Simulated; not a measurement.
The cost of calculations on Al3H3

Al3H3 has 6 atoms, and is taken here as neutral and with spin multiplicity 1. A run at the CCSD(T)/def2-TZVPD level (156 basis functions) finished in 4.6 s, on 4 threads of an Arm Neoverse V2, building on an earlier run.

Neighbour distances: Al–Al 2.47 to 2.69 Å, Al–H 1.62 Å. No bond of normal length joins Al3H2 and H, which come within 1.94 Å. Single points, computed with an electronic-structure code. Settings: no search from other starts; started from an earlier run. Each one ran with 4 threads of an Arm Neoverse V2.

Method      Basis                       Energy (hartree)  Correlation energy (hartree)  HOMO–LUMO gap (eV)  Dipole (D)  Wall time  Notes
BLYP-D4     def2-TZVP (129 functions)   −729.06960        –                             2.04                –           0.85 s
PBE-D4      def2-TZVP (129 functions)   −728.65276        –                             2.01                0.99        0.95 s     also forces
r²SCAN-D4   def2-TZVP (129 functions)   −728.97145        –                             2.25                –           1.9 s
HF          def2-TZVP (129 functions)   −727.43817        –                             7.75                –           0.40 s
HSE06-D4    def2-TZVP (129 functions)   −728.69719        –                             2.72                –           1.1 s
r²SCANh-D4  def2-TZVP (129 functions)   −728.96429        –                             2.78                –           2.0 s
ωB97M-V     def2-TZVP (129 functions)   −728.98718        –                             6.84                –           3.6 s
PBE-QIDH    def2-TZVP (129 functions)   −728.43034        –                             –                   –           1.7 s      15 frozen orbitals
MP2         def2-TZVP (129 functions)   −727.67007        −0.23189                      –                   –           0.65 s     15 frozen orbitals
RPA@PBE     def2-TZVP (129 functions)   −727.86822        −0.46992                      –                   –           1.4 s      15 frozen orbitals
CCSD(T)     def2-TZVPD (156 functions)  −727.72697        −0.28836                      –                   –           4.6 s      15 frozen orbitals

No ratio to PBE-D4/def2-TZVP is drawn for the higher levels, since the runs differ in settings.

The CCSD(T)/def2-TZVPD run was launched with:
    dft run in.yaml --threads 4 --pin off --events-out ev --progress --plain --max-ram 3916MiB

Each time is the wall time of a single run on a shared host, where other jobs can slow it. The times of the program are those of a development build of December 2026. Results belong to these settings; their convergence is not shown here.
